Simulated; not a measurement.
# Timings for Tl3: PBE, PBE0 and more

Tl3 has 3 atoms, and is taken here with a charge of −1 and with spin multiplicity 3, which need not be its ground state. A run at the PBE0-D4/def2-TZVPD level (168 basis functions) took 15 s, on 4 threads of an Arm Neoverse V2.

Neighbour distances: Tl–Tl 3.15 to 3.62 Å. Single points, computed with an electronic-structure code. Settings: def2-TZVPD (168 functions); unrestricted; no search from other starts; core potential. Each run used 4 threads of an Arm Neoverse V2.
- PBE-D4 (started from an earlier run): 8.5 s; energy −517.75369 hartree
- r²SCAN-D4 (started from an earlier run): 21 s; energy −517.87675 hartree
- PBE0-D4: 15 s; energy −517.63414 hartree

No ratio to PBE-D4 is drawn for r²SCAN-D4 or PBE0-D4, because of different settings or a start from an earlier run. The highest filled level lies above zero in at least one run, where the extra charge is then held only by the finite basis. ⟨S²⟩ of the unrestricted determinant reaches 2.66, against 2.00 for a pure spin state.

The PBE0-D4 run was launched with `dft run in.yaml --threads 4 --pin off --events-out ev --progress --plain --max-ram 3916MiB`.

Each time is the wall time of a single run on a host shared with other jobs, which makes it rough. The times of the program are those of a development build of December 2026. The results hold for the settings shown, and need not be converged.
